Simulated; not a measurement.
The cost of calculations on Nb2SiO2

The system is a crystal of composition Nb2SiO2. A run at the r²SCAN level (10 atoms, 12×12×2 k mesh) took 28 s, on 1 thread of an Intel Xeon Platinum 8488C (Sapphire Rapids).

Cell: 10 atoms, space group P6_3/mmc, edges of 3.015, 3.015 and 19.232 Å, angles of 90°, 90° and 120°, 15.14 Å³ per atom. Single points with forces and stress, computed with an electronic-structure code. Settings: no spin polarisation. Hardware for each run: 1 thread of an Intel Xeon Platinum 8488C (Sapphire Rapids).

Method  Basis        k mesh   Gap (eV)  Pressure (GPa)  Largest force (eV/Å)  Wall time
PBE     PAW, 420 eV  12×12×1  none      0.1             0.035                 5.9 s
r²SCAN  PAW, 500 eV  12×12×2  none      −2.5            0.237                 28 s

No ratio is drawn from the two times, since the runs differ in settings.

The r²SCAN run was launched with:
    dft run input.yaml --threads 1 --pin off --max-ram 2560MiB --backend cpu --events-out ev --progress --plain --runs-dir out

Each time is the wall time of a single run on a shared host, where other jobs can slow it. The program was a development build of December 2026, and later builds may differ in speed. Results belong to these settings; their convergence is not shown here.
